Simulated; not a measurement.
ZnSi4H9OF at 11 levels of theory: results, times and hardware

ZnSi4H9OF has 16 atoms, and is taken here as neutral and with spin multiplicity 1. A run at the CCSD(T)/def2-TZVPP level (420 basis functions) finished in 24 s, on one NVIDIA H100 GPU and 4 threads of an AMD EPYC 7R13 (Zen 3).

Neighbour distances include: Zn–F 1.73 Å, Zn–O 1.75 Å, Si–Si 2.34 to 2.35 Å, Si–O 1.64 Å. The geometry need not be a minimum. Single points, computed with an electronic-structure code. Hardware for each run: one NVIDIA H100 GPU and 4 threads of an AMD EPYC 7R13 (Zen 3).

Method     Basis                       Energy (hartree)  Correlation energy (hartree)  HOMO–LUMO gap (eV)  Wall time  Notes
LDA        def2-TZVPP (420 functions)  −3109.27657       –                             –                   7.0 s
PBE-D4     def2-TZVPP (420 functions)  −3117.00731       –                             –                   6.0 s
B97M-V     def2-TZVPP (420 functions)  −3117.33972       –                             –                   10 s
r²SCAN-D4  def2-TZVPP (420 functions)  −3117.85267       –                             –                   7.5 s
B3LYP-D4   def2-TZVPP (420 functions)  −3118.21500       –                             –                   7.5 s
PBE0-D4    def2-TZVPP (420 functions)  −3117.14165       –                             5.48                6.5 s
ωB97M-V    def2-TZVPP (420 functions)  −3117.79327       –                             –                   5.5 s
B2PLYP     def2-TZVPP (420 functions)  −3117.17494       –                             –                   11 s       31 frozen orbitals
MP2        def2-QZVPP (764 functions)  −3114.97965       −1.60889                      –                   16 s       31 frozen orbitals
RPA@PBE    def2-TZVPP (420 functions)  −3115.49888       −2.35733                      –                   16 s       31 frozen orbitals
CCSD(T)    def2-TZVPP (420 functions)  −3114.85521       −1.57311                      –                   24 s       31 frozen orbitals

No ratio to PBE-D4/def2-TZVPP is drawn for the higher levels, because of different settings or a GPU on a shared host.

The CCSD(T)/def2-TZVPP run was launched with:
    dft run in.yaml --threads 4 --pin off --events-out ev --progress --plain --max-ram 66560MiB --backend cuda --devices 0, --max-vram 37GiB

Each time is the wall time of a single run on a host shared with other jobs, which makes it rough. Other jobs may have used the GPU too. The program was a development build of December 2026, and later builds may differ in speed. Unless noted, its times include a search for a lower state from other starts. Results belong to these settings; their convergence is not shown here.
